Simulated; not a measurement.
# Timings for KTlO: PBE and r²SCAN

The system is a crystal of composition KTlO. A run at the r²SCAN level (6 atoms, 7×7×4 k mesh) finished in 43 s, on 1 thread of an AMD EPYC 9R45 (Zen 5), building on an earlier run.

Starting cell: 6 atoms, space group C2/m, edges of 6.728, 6.728 and 6.257 Å, angles of 106.3°, 106.3° and 31.3°, 23.44 Å³ per atom. Relaxation of cell and atoms, run with an electronic-structure code. Settings: plane waves to 420 eV with PAW; an 8×8×6 k mesh; no spin polarisation. PBE took 3.6 min on 1 thread of an Arm Neoverse V2. Result: relaxed volume 24.79 Å³/atom, gap 1.19 eV.

Another cell: 6 atoms, space group C2/m, edges of 3.664, 6.764 and 6.361 Å, angles of 74.1°, 90° and 105.7°, 24.25 Å³ per atom. Single point with forces, stress, bands on a path, DOS, Bader charges, populations and fields on a grid, run with an electronic-structure code. Settings: plane waves to 500 eV with PAW; a 7×7×4 k mesh; no spin polarisation; started from an earlier run. r²SCAN took 43 s on 1 thread of an AMD EPYC 9R45 (Zen 5). Result: gap 1.71 eV, pressure −2.1 GPa, largest force 0.997 eV/Å.

The forces show that the atoms are well away from equilibrium.

The r²SCAN run was launched with `dft run input.yaml --threads 1 --pin off --max-ram 2560MiB --backend cpu --events-out ev --progress --plain --runs-dir out`.

Each time is the wall time of a single run on a host shared with other jobs, which makes it rough. The times of the program are those of a development build of December 2026. Gaps are read on the k mesh, which can miss the band edges. Results belong to these settings; their convergence is not shown here.
